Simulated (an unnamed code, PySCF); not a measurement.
How long does CCSD(T) take for CH7FN2Si?

CH7FN2Si (SMILES CN[SiH](N)F) has 12 atoms, and is taken here as neutral and with spin multiplicity 1. A run at the CCSD(T)/def2-TZVPP level (264 basis functions) took 42 s in the unnamed code, on 4 threads of an Intel Xeon 6975P-C (Granite Rapids).

Neighbour distances include: Si–F 1.61 Å, Si–N 1.69 to 1.70 Å, C–N 1.45 Å, Si–H 1.48 Å. Single points, computed with the unnamed code. Each one ran with 4 threads of an Intel Xeon 6975P-C (Granite Rapids).

Method        Basis                       Energy (hartree)  Correlation energy (hartree)  HOMO–LUMO gap (eV)  Dipole (D)  Wall time  Notes
BLYP-D4       def2-TZVPP (264 functions)  −541.35190        –                             5.83                –           1.1 s
revPBE-D4     def2-TZVPP (264 functions)  −541.28348        –                             5.98                –           1.1 s
B97M-V        def2-TZVPP (264 functions)  −541.28116        –                             6.58                –           3.7 s
r²SCAN-D4     def2-TZVPP (264 functions)  −541.25814        –                             6.97                2.12        2.2 s      also forces
CAM-B3LYP-D4  def2-TZVPP (264 functions)  −541.33530        –                             10.41               –           1.9 s
HSE06-D4      def2-TZVPP (264 functions)  −541.00086        –                             7.45                –           1.7 s
PBE0-D4       def2-TZVPP (264 functions)  −541.02031        –                             8.22                –           1.6 s
B2PLYP        def2-TZVPP (264 functions)  −541.11468        –                             –                   –           2.9 s      9 frozen orbitals
MP2           def2-QZVPP (508 functions)  −540.54511        −1.04910                      –                   –           13 s       9 frozen orbitals
RPA@PBE       def2-TZVPP (264 functions)  −540.97703        −1.56139                      –                   –           3.0 s      9 frozen orbitals
CCSD(T)       def2-TZVPP (264 functions)  −540.51778        −1.04401                      –                   –           42 s       9 frozen orbitals

With matching settings and hardware, B2PLYP/def2-TZVPP took about 2.6 times as long as BLYP-D4/def2-TZVPP, RPA@PBE/def2-TZVPP about 2.7 times and CCSD(T)/def2-TZVPP about 38 times. No ratio to BLYP-D4/def2-TZVPP is drawn for r²SCAN-D4/def2-TZVPP or MP2/def2-QZVPP, since the runs differ in settings.

Neighbour distances include: Si–F 1.61 Å, Si–N 1.69 to 1.70 Å, C–N 1.45 Å, Si–H 1.48 Å. Single points, run with PySCF 2.14.0.

Method  Basis                         Energy (hartree)  Correlation energy (hartree)  HOMO–LUMO gap (eV)  Dipole (D)  Notes
SVWN5   def2-SVP (109 functions)      −537.90693        –                             6.40                2.20        also forces
HF      def2-SVP (109 functions)      −539.05211        –                             15.43               2.30        also forces
PBE0    def2-SVP (109 functions)      −540.59544        –                             8.81                2.19        also forces
MP2     ANO-RCC-VDZP (109 functions)  −541.00190        −0.79770                      –                   –           9 frozen orbitals; sfX2C

The CCSD(T)/def2-TZVPP run was launched with:
    dft run in.yaml --threads 4 --pin off --events-out ev --progress --plain --max-ram 10444MiB

Times are wall-clock times, each measured once on a host shared with other jobs, which makes it rough. The unnamed code was a development build of December 2026, and later builds may differ in speed. Unless noted, its times include a search for a lower state from other starts. The results hold for the settings shown, and need not be converged.
